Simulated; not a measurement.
# How long does r²SCAN take for EuPt?

The system is a crystal of composition EuPt. A run at the r²SCAN level (2 atoms, 10×10×10 k mesh) finished in 23 s, on 2 threads of an Arm Neoverse V1. Every run below took under a minute.

Cell: 2 atoms, space group Pm-3m, edges of 3.590 Å, angles of 90°, 23.13 Å³ per atom. Single points with forces, stress and populations, computed with an electronic-structure code. Settings: a 10×10×10 k mesh; spin-polarised. Each run used 2 threads of an Arm Neoverse V1.

| Method | Basis | Gap (eV) | Pressure (GPa) | Net moment (μB) | Wall time | Notes |
| --- | --- | --- | --- | --- | --- | --- |
| PBE | PAW, 420 eV | none | 0.0 | 6.82 | 7.0 s |  |
| r²SCAN | PAW, 500 eV | none | −1.1 | 6.85 | 23 s | also fields on a grid |

No cost ratio is given, since the runs differ in settings.

The r²SCAN run was launched with `dft run input.yaml --threads 2 --pin off --max-ram 2662MiB --backend cpu --events-out ev --progress --plain --runs-dir out`.

Each time is the wall time of a single run on a host shared with other jobs, which makes it rough. The program was a development build of December 2026, and later builds may differ in speed. With spin, its times can include a search for a lower state. Results belong to these settings; their convergence is not shown here.
